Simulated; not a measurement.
# What HF and r²SCAN cost for GaAlSbNH4

GaAlSbNH4 has 8 atoms, and is taken here as neutral and with spin multiplicity 1. A run at the r²SCAN-D4/def2-SVP level (110 basis functions) needed 4.8 s, on 2 threads of an Arm Neoverse V2. Every run below took under ten seconds.

Neighbour distances include: Al–Sb 2.58 Å, Ga–N 1.93 Å, Al–N 1.80 Å, Al–H 1.56 Å. No bond of normal length joins GaAlSbNH2, H and H, which come within 0.82 Å. Single points, computed with an electronic-structure code. Hardware for each run: 2 threads of an Arm Neoverse V2.
- r²SCAN-D4 (def2-SVP, 110 functions; no search from other starts; core potential): 4.8 s; energy −2464.30757 hartree
- HF (STO-3G, 63 functions): 6.0 s; energy −8447.21283 hartree

No ratio is drawn from the two times, since the runs differ in settings.

The r²SCAN-D4/def2-SVP run was launched with `dft run input.yaml --threads 2 --pin off --max-ram 4350MiB --events-out events.jsonl --progress --plain --runs-dir runs`.

Each time is the wall time of a single run on a host shared with other jobs, which makes it rough. The program was a development build of December 2026, and later builds may differ in speed. Unless noted, its times include a search for a lower state from other starts. The results hold for the settings shown, and need not be converged.
